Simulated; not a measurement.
Si2H3SeF at 11 levels of theory: results, times and hardware

Si2H3SeF (SMILES F[SiH]1[SiH2][Se]1) has 7 atoms, and is taken here as neutral and with spin multiplicity 1. A run at the CCSD(T)/def2-TZVPP level (205 basis functions) took 4.0 min, on 2 threads of an Intel Xeon at 2.5 GHz. Every run below took under five minutes.

Neighbour distances: Si–Se 2.26 to 2.32 Å, Si–Si 2.25 Å, Si–F 1.60 Å, Si–H 1.48 Å. Single points, computed with an electronic-structure code. Each one ran with 2 threads of an Intel Xeon at 2.5 GHz.

Method        Basis                       Energy (hartree)  Correlation energy (hartree)  HOMO–LUMO gap (eV)  Dipole (D)  Wall time  Notes
BLYP-D4       def2-TZVPP (205 functions)  −3082.37536       –                             4.69                –           12 s
revPBE-D4     def2-TZVPP (205 functions)  −3082.00562       –                             4.78                –           9.6 s
B97M-V        def2-TZVPP (205 functions)  −3081.72289       –                             5.22                –           28 s
r²SCAN-D4     def2-TZVPP (205 functions)  −3082.24267       –                             5.25                1.54        22 s       also forces
CAM-B3LYP-D4  def2-TZVPP (205 functions)  −3082.45610       –                             8.85                –           17 s
HSE06-D4      def2-TZVPP (205 functions)  −3081.71297       –                             5.87                –           37 s
PBE0-D4       def2-TZVPP (205 functions)  −3081.72735       –                             6.63                –           17 s
PBE-QIDH      def2-TZVPP (205 functions)  −3081.22136       –                             –                   –           24 s       20 frozen orbitals
MP2           def2-QZVPP (376 functions)  −3080.22119       −1.09958                      –                   –           77 s       20 frozen orbitals
RPA@PBE       def2-TZVPP (205 functions)  −3080.19562       −1.20907                      –                   –           10 s       20 frozen orbitals
CCSD(T)       def2-TZVPP (205 functions)  −3079.86246       −0.81059                      –                   –           4.0 min    20 frozen orbitals

With matching settings and hardware, PBE-QIDH/def2-TZVPP took about 2.5 times as long as revPBE-D4/def2-TZVPP, RPA@PBE/def2-TZVPP about as long and CCSD(T)/def2-TZVPP about 25 times. No ratio to revPBE-D4/def2-TZVPP is drawn for r²SCAN-D4/def2-TZVPP, HSE06-D4/def2-TZVPP or MP2/def2-QZVPP, because of different settings or possibly different loads on the hosts. A busy host probably lengthened the run of HSE06-D4/def2-TZVPP.

The CCSD(T)/def2-TZVPP run was launched with:
    dft run in.yaml --threads 2 --pin off --events-out ev --progress --plain --max-ram 4352MiB

Times are wall-clock times, each measured once on a host shared with other jobs, which makes it rough. The program was a development build of December 2026, and later builds may differ in speed. Unless noted, its times include a search for a lower state from other starts. Results belong to these settings; their convergence is not shown here.
